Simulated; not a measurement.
# CH3BGe: results and run times by method

CH3BGe has 6 atoms, and is taken here as neutral and with spin multiplicity 1. A run at the CCSD(T)/def2-TZVPP level (152 basis functions) finished in 87 s, on 2 threads of an Arm Neoverse V1. Every run below took under five minutes.

Neighbour distances: B–Ge 2.02 Å, B–C 1.47 Å, Ge–H 1.53 to 1.54 Å. Single points, run with an electronic-structure code. Settings: def2-TZVPP (152 functions). Each run used 2 threads of an Arm Neoverse V1.

| Method | Energy (hartree) | Correlation energy (hartree) | HOMO–LUMO gap (eV) | Wall time | Notes |
| --- | --- | --- | --- | --- | --- |
| PBE-D4 | −2141.10130 | – | – | 9.5 s |  |
| r²SCAN-D4 | −2141.45849 | – | – | 16 s |  |
| B3LYP-D4 | −2141.58100 | – | – | 11 s |  |
| PBE0-D4 | −2141.16500 | – | 1.90 | 10 s |  |
| ωB97M-V | −2141.37126 | – | – | 30 s |  |
| CCSD(T) | −2139.97081 | −0.52100 | – | 87 s | 11 frozen orbitals |

At the same numerical settings on the same kind of machine, r²SCAN-D4 took about 1.6 times as long as PBE-D4, ωB97M-V about 3.1 times and CCSD(T) about 9.1 times.

The CCSD(T) run was launched with `dft run in.yaml --threads 2 --pin off --events-out ev --progress --plain --max-ram 4352MiB`.

Each time is the wall time of a single run on a host shared with other jobs, which makes it rough. The times of the program are those of a development build of December 2026. Unless noted, its times include a search for a lower state from other starts. Results belong to these settings; their convergence is not shown here.
